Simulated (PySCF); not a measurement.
# Timings for C4H6FN: CAM-B3LYP and PBE0

C4H6FN (SMILES [H]N=C(C)C(=C)F) has 12 atoms, and is taken here as neutral and with spin multiplicity 1. An NMR calculation at the PBE0/pcSseg-1 level (132 basis functions) needed 30 s in PySCF, on 1 thread of an Intel Xeon at 2.5 GHz.

Neighbour distances include: C–F 1.35 Å, C–N 1.26 Å, C–C 1.32 to 1.50 Å, N–H 1.02 Å. NMR calculation, computed with PySCF 2.14.0 (with in-house routines). Settings: pcSseg-1 (132 functions); density fitting. PBE0 took 30 s on 1 thread of an Intel Xeon at 2.5 GHz. Result: mean C shielding 66.8 ppm, mean H shielding 27.04 ppm, HOMO–LUMO gap 6.62 eV.

Another geometry was used too. Neighbour distances include: C–F 1.34 Å, C–N 1.27 Å, C–C 1.33 to 1.50 Å, N–H 1.02 Å. TDDFT calculation with polarisability, computed with PySCF 2.14.0 (with in-house routines). Settings: def2-SVPD (171 functions); density fitting; continuum solvent, acetone. CAM-B3LYP (6 singlets) took 32 s on 1 thread of an Arm Neoverse N1. Result: lowest singlet excitation 4.94 eV, HOMO–LUMO gap 8.49 eV.

Each time is the wall time of a single run on a shared host, where other jobs can slow it. The results hold for the settings shown, and need not be converged.
